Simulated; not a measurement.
# What r²SCAN and HSE06 cost for ZnIn31HO48

The system is a supercell of composition ZnIn31HO48. A run at the HSE06 level (81 atoms, 1×1×1 shifted k mesh) needed 27 s, on one NVIDIA GB200 GPU and 8 threads of an Arm Neoverse V2. Every run below took under a minute.

Cell: 81 atoms, edges of 10.161 Å, angles of 90°, 12.95 Å³ per atom. Single points with forces, populations and analysis of states, run with an electronic-structure code. Settings: a 1×1×1 shifted k mesh; no spin polarisation; symmetry off. Each run used one NVIDIA GB200 GPU and 8 threads of an Arm Neoverse V2.

| Method | Basis | Gap (eV) | Largest force (eV/Å) | Wall time |
| --- | --- | --- | --- | --- |
| r²SCAN | PAW, 500 eV | 2.45 | 0.569 | 4.2 s |
| HSE06 | PAW, 420 eV | 3.50 | 0.744 | 27 s |

No cost ratio is given, since the runs differ in settings. The forces show that the atoms are well away from equilibrium.

The HSE06 run was launched with `dft run in.yaml --threads 8 --pin off --max-ram 118750MiB --runs-dir r --events-out ev --progress --plain --backend cuda --devices 0, --max-vram 170GiB`.

Times are wall-clock times, each measured once on a host shared with other jobs, which makes it rough. Other jobs may have used the GPU too. The program was a development build of December 2026, and later builds may differ in speed. Gaps lie between the cell's highest filled and lowest empty level on the k mesh. Results belong to these settings; their convergence is not shown here.
